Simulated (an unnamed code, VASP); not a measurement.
Timings for CdAs2: PBE, G₀W₀@HSE06 and more

The system is a crystal of composition CdAs2. A run at the G₀W₀@HSE06 level (6 atoms, 4×4×4 k mesh) finished in 77 s in the unnamed code, on one NVIDIA H100 GPU and 2 threads of an AMD EPYC 7R13 (Zen 3).

Cell: 6 atoms, space group I4_122, edges of 6.155 Å, angles of 98.5°, 98.5° and 134.9°, 25.44 Å³ per atom. Single points, computed with the unnamed code. Settings: no spin polarisation.

Method       Basis        k mesh  Gap (eV)  Pressure (GPa)  Largest force (eV/Å)  Wall time  Hardware                                                Notes
PBE          PAW, 420 eV  4×4×4   0.24      1.7             0.231                 9.4 s      1 thread, Intel Xeon at 2.5 GHz (Skylake/Cascade Lake)  also forces and stress
r²SCAN       PAW, 500 eV  6×6×6   0.58      −0.1            0.026                 20 s       2 threads, AMD EPYC 7R13 (Zen 3)                        also forces, stress and bands on a path
HSE06        PAW, 420 eV  4×4×4   0.88      −0.2            0.101                 54 s       1 × NVIDIA H100 + 2 threads, AMD EPYC 7R13 (Zen 3)      also forces, stress, bands on a path and fields on a grid
PBE0         PAW, 420 eV  4×4×4   1.48      −0.4            0.118                 69 s       1 × NVIDIA H100 + 2 threads, AMD EPYC 7R13 (Zen 3)      also forces, stress and bands on a path
G₀W₀@HSE06   PAW, 420 eV  4×4×4   0.98      –               –                     77 s       1 × NVIDIA H100 + 2 threads, AMD EPYC 7R13 (Zen 3)      346 empty bands; screening to 100 eV; contour deformation
G₀W₀@PBEsol  PAW, 420 eV  4×4×4   0.64      –               –                     62 s       1 × NVIDIA H100 + 2 threads, AMD EPYC 7R13 (Zen 3)      768 empty bands; screening to 170 eV; contour deformation

No ratio to PBE is drawn for the higher levels, since the runs differ in hardware and settings. From PBE to HSE06 the gap goes from 0.24 to 0.88 eV. The 0.98 eV of G₀W₀@HSE06 is a quasiparticle gap; its starting point has 0.88 eV.

The cell is the same as above. Single points, computed with VASP 6.6.1. Settings: a 4×4×4 k mesh; no spin polarisation.

Method    Basis                       Gap (eV)  Pressure (GPa)  Largest force (eV/Å)  Hardware                                                  Notes
PBE       PAW (As, Cd), 520 eV        0.24      2.0             0.275                 1 MPI rank, Intel Xeon Platinum 8259CL (Cascade Lake)     also forces and stress
PBE0      PAW (As, Cd), 400 eV        1.52      −0.7            0.143                 4 MPI ranks, Intel Xeon Platinum 8259CL (Cascade Lake)    also forces and stress
G₀W₀@LDA  PAW (As_GW, Cd_GW), 500 eV  0.53      –               –                     4 MPI ranks, Intel Xeon Platinum 8488C (Sapphire Rapids)  442 bands; screening to 120 eV; PRECFOCK = Fast

The 0.53 eV of G₀W₀@LDA is a quasiparticle gap; its starting point has 0.13 eV.

Starting cell: 6 atoms, space group I4_122, edges of 6.229 Å, angles of 98.4°, 98.4° and 135.1°, 26.28 Å³ per atom. Relaxations of cell and atoms, run with the unnamed code. Settings: a 6×6×6 k mesh; no spin polarisation. Each one ran with 4 threads of an Arm Neoverse V1.

Method  Basis        Relaxed volume (Å³/atom)  Gap (eV)  Wall time  Notes
LDA     PAW, 420 eV  23.70                     0.25      37 s
r²SCAN  PAW, 500 eV  25.43                     0.62      60 s       also fields on a grid

No cost ratio is given, since the runs differ in settings.

The r²SCAN (relaxation) run was launched with:
    dft run input.yaml --threads 4 --pin off --max-ram 5529MiB --backend cpu --events-out ev --progress --plain --runs-dir out

Each time is the wall time of a single run on a shared host, where other jobs can slow it. Other jobs may have used the GPU too. The times of the unnamed code are those of a development build of December 2026. Gaps are read on the k mesh, which can miss the band edges. The results hold for the settings shown, and need not be converged.
